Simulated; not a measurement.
# TiIn14O24: results and run times by method

The system is a supercell of composition TiIn14O24 with a charge of −1 per cell. A run at the r²SCAN level (39 atoms, 1×1×1 shifted k mesh) finished in 42 s, on 8 threads of an Arm Neoverse V1. Every run below took under a minute.

Cell: 39 atoms, edges of 8.910 Å, angles of 109.5°, 13.96 Å³ per atom. Single points with forces, computed with an electronic-structure code. Settings: a 1×1×1 shifted k mesh; spin-polarised; total moment held. Each one ran with 8 threads of an Arm Neoverse V1.

| Method | Basis | Gap (eV) | Largest force (eV/Å) | Net moment (μB) | Wall time |
| --- | --- | --- | --- | --- | --- |
| LDA | PAW (an earlier set), 420 eV | 0.04 | – | 1.00 | 21 s |
| PBE | PAW (an earlier set), 550 eV | 0.04 | 0.036 | 1.00 | 32 s |
| r²SCAN | PAW (an earlier set), 500 eV | 0.05 | 0.228 | 1.00 | 42 s |

No ratio to PBE is drawn for r²SCAN, since the runs differ in settings.

The r²SCAN run was launched with `dft run input.yaml --threads 8 --pin off --max-ram 18841MiB --backend cpu --events-out ev --progress --plain --runs-dir out`.

Times are wall-clock times, each measured once on a host shared with other jobs, which makes it rough. The times of the program are those of a development build of December 2026. With spin, its times can include a search for a lower state. Gaps lie between the cell's highest filled and lowest empty level on the k mesh. The 1×1×1 mesh is coarse, and a denser one would cost more. Some runs may not have reached the lowest state. The results hold for the settings shown, and need not be converged.
